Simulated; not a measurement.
# LaP2: results and run times by method

The system is a periodic cell of composition LaP2. A run at the HSE06 level (24 atoms, 2×2×4 k mesh) finished in 11 min, on 6 threads of an AMD EPYC 9R14 (Zen 4).

Cell: 24 atoms, space group Cc, edges of 9.432, 9.432 and 8.878 Å, angles of 118°, 118° and 96.2°, 23.27 Å³ per atom. Single points with forces, stress, DOS, Bader charges, populations and fields on a grid, run with an electronic-structure code. Settings: no spin polarisation. Each one ran with 6 threads of an AMD EPYC 9R14 (Zen 4).

| Method | Basis | k mesh | Gap (eV) | Pressure (GPa) | Largest force (eV/Å) | Wall time | Notes |
| --- | --- | --- | --- | --- | --- | --- | --- |
| r²SCAN | PAW (an earlier set), 500 eV | 4×4×4 | 0.73 | 0.0 | 0.027 | 3.4 min | also bands on a path |
| HSE06 | PAW (an earlier set), 420 eV | 2×2×4 | 1.02 | −1.2 | 0.087 | 11 min | also bands on a path |
| PBE0 | PAW (an earlier set), 420 eV | 2×2×4 | 1.65 | −1.2 | 0.101 | 6.3 min |  |

No ratio to r²SCAN is drawn for HSE06 or PBE0, since the runs differ in settings.

Starting cell: 24 atoms, space group Cc, edges of 9.364, 9.364 and 8.827 Å, angles of 118°, 118° and 96.2°, 22.77 Å³ per atom. Relaxation of cell and atoms, computed with an electronic-structure code. Settings: plane waves to 500 eV with PAW (an earlier set); a 2×2×2 k mesh; no spin polarisation. r²SCAN took 64 s on 6 threads of an AMD EPYC 9R14 (Zen 4). Result: relaxed volume 23.27 Å³/atom, gap 0.73 eV.

The HSE06 run was launched with `dft run input.yaml --threads 6 --pin off --max-ram 14336MiB --backend cpu --events-out ev --progress --plain --runs-dir out`.

Times are wall-clock times, each measured once on a shared host, where other jobs can slow it. The times of the program are those of a development build of December 2026. Gaps are read on the k mesh, which can miss the band edges. Results belong to these settings; their convergence is not shown here.
